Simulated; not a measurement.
# Timings for C6H7N: r²SCAN, CCSD(T) and more

C6H7N (SMILES C=C1C=C(C)C=N1) has 14 atoms, and is taken here as neutral and with spin multiplicity 1. A run at the CCSD(T)/def2-SVP level (133 basis functions) needed 20 s, on 4 threads of an Arm Neoverse V1. Every run below took under a minute.

Neighbour distances: C–N 1.31 to 1.42 Å, C–C 1.36 to 1.49 Å, C–H 1.10 to 1.11 Å. Single points, run with an electronic-structure code. Each run used 4 threads of an Arm Neoverse V1.

| Method | Basis | Energy (hartree) | Correlation energy (hartree) | Wall time | Notes |
| --- | --- | --- | --- | --- | --- |
| MP2 | def2-TZVPP (315 functions) | −286.94586 | −1.15909 | 6.9 s | 7 frozen orbitals |
| CCSD(T) | def2-SVP (133 functions) | −286.51981 | −1.04862 | 20 s | 7 frozen orbitals |

No cost ratio is given, since the runs differ in settings.

Another geometry was used too. Neighbour distances: C–N 1.28 to 1.40 Å, C–C 1.33 to 1.48 Å, C–H 1.07 to 1.09 Å. Single point, computed with an electronic-structure code. Settings: def2-SVP (133 functions); no search from other starts. r²SCAN-D4 took 1.9 s on 4 threads of an Arm Neoverse V1. Result: energy −287.17479 hartree.

The CCSD(T)/def2-SVP run was launched with `dft run input.yaml --threads 4 --pin off --max-ram 8700MiB --events-out events.jsonl --progress --plain --runs-dir runs`.

Each time is the wall time of a single run on a shared host, where other jobs can slow it. The program was a development build of December 2026, and later builds may differ in speed. Unless noted, its times include a search for a lower state from other starts. Results belong to these settings; their convergence is not shown here.
